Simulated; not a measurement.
# Sn27H34 at 2 levels of theory: results, times and hardware

Sn27H34 has 61 atoms, and is taken here as neutral and with spin multiplicity 3, which need not be its ground state. A run at the PBE0-D4/def2-SVP level (872 basis functions) took 50 s, on one NVIDIA H100 GPU and 11 threads of an AMD EPYC 7R13 (Zen 3). Every run below took under a minute.

Neighbour distances: Sn–Sn 2.80 to 2.84 Å, Sn–H 1.72 to 1.73 Å. Single points, run with an electronic-structure code. Settings: def2-SVP (872 functions); unrestricted; no search from other starts; density fitting; core potential. Each one ran with one NVIDIA H100 GPU and 11 threads of an AMD EPYC 7R13 (Zen 3).

| Method | Energy (hartree) | Wall time | Notes |
| --- | --- | --- | --- |
| PBE-D4 | −5807.02789 | 35 s | started from an earlier run |
| PBE0-D4 | −5807.33930 | 50 s |  |

No cost ratio is given, since the runs differ in settings.

The PBE0-D4 run was launched with `dft run in.yaml --threads 11 --pin off --events-out ev --progress --plain --max-ram 174080MiB --backend cuda --devices 0, --max-vram 75GiB`.

Times are wall-clock times, each measured once on a host shared with other jobs, which makes it rough. The times of the program are those of a development build of December 2026. The results hold for the settings shown, and need not be converged.
